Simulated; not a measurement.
# The cost of calculations on SiPHF

SiPHF has 4 atoms, and is taken here as neutral and with spin multiplicity 2. A run at the CCSDT(Q)/cc-pVDZ level (55 basis functions) needed 14 s, on one NVIDIA H100 GPU and 2 threads of an AMD EPYC 7R13 (Zen 3). Every run below took under a minute.

Neighbour distances: Si–P 2.09 Å, P–F 1.60 Å, Si–H 1.51 Å. Single points, run with an electronic-structure code. Settings: cc-pVDZ (55 functions).

| Method | Energy (hartree) | Correlation energy (hartree) | Dipole (D) | Wall time | Hardware | Notes |
| --- | --- | --- | --- | --- | --- | --- |
| PBE | −730.82789 | – | – | 2.6 s | 1 thread, AMD EPYC 7R13 (Zen 3) | unrestricted |
| r²SCAN | −731.12968 | – | 1.23 | 6.5 s | 1 thread, AMD EPYC 7R13 (Zen 3) | unrestricted; also forces |
| HF | −729.62893 | – | – | 2.0 s | 1 thread, AMD EPYC 7R13 (Zen 3) | unrestricted |
| B3LYP | −731.25740 | – | – | 2.4 s | 1 thread, AMD EPYC 7R13 (Zen 3) | unrestricted |
| HSE06 | −730.85959 | – | – | 4.5 s | 1 thread, AMD EPYC 7R13 (Zen 3) | unrestricted |
| PBE0 | −730.87614 | – | 1.41 | 3.0 s | 1 thread, AMD EPYC 7R13 (Zen 3) | unrestricted; also forces |
| B2PLYP | −730.89007 | – | – | 4.5 s | 1 thread, AMD EPYC 7R13 (Zen 3) | 11 frozen orbitals; unrestricted |
| RPA@PBE | −730.21271 | −0.62821 | – | 4.2 s | 1 thread, AMD EPYC 7R13 (Zen 3) | 11 frozen orbitals; unrestricted |
| CCSD(T) | −730.04525 | −0.42838 | – | 13 s | 1 thread, AMD EPYC 7R13 (Zen 3) | 11 frozen orbitals; restricted open-shell; also forces |
| CCSDT(Q) | −730.04830 | −0.43143 | – | 14 s | 1 × NVIDIA H100 + 2 threads, AMD EPYC 7R13 (Zen 3) | 11 frozen orbitals; restricted open-shell |

No ratio to PBE is drawn for the higher levels, because of different hardware or settings or searches for a lower state. ⟨S²⟩ of the unrestricted determinant reaches 1.24, against 0.75 for a pure spin state. CCSDT(Q) lies 3.05 millihartree below CCSD(T).

The CCSDT(Q) run was launched with `dft run in.yaml --threads 2 --pin off --events-out ev --progress --plain --max-ram 15360MiB --backend cuda --devices 0, --max-vram 18GiB`.

Each time is the wall time of a single run on a host shared with other jobs, which makes it rough. Other jobs may have used the GPU too. The times of the program are those of a development build of December 2026. Unless noted, its times include a search for a lower state from other starts. Results belong to these settings; their convergence is not shown here.
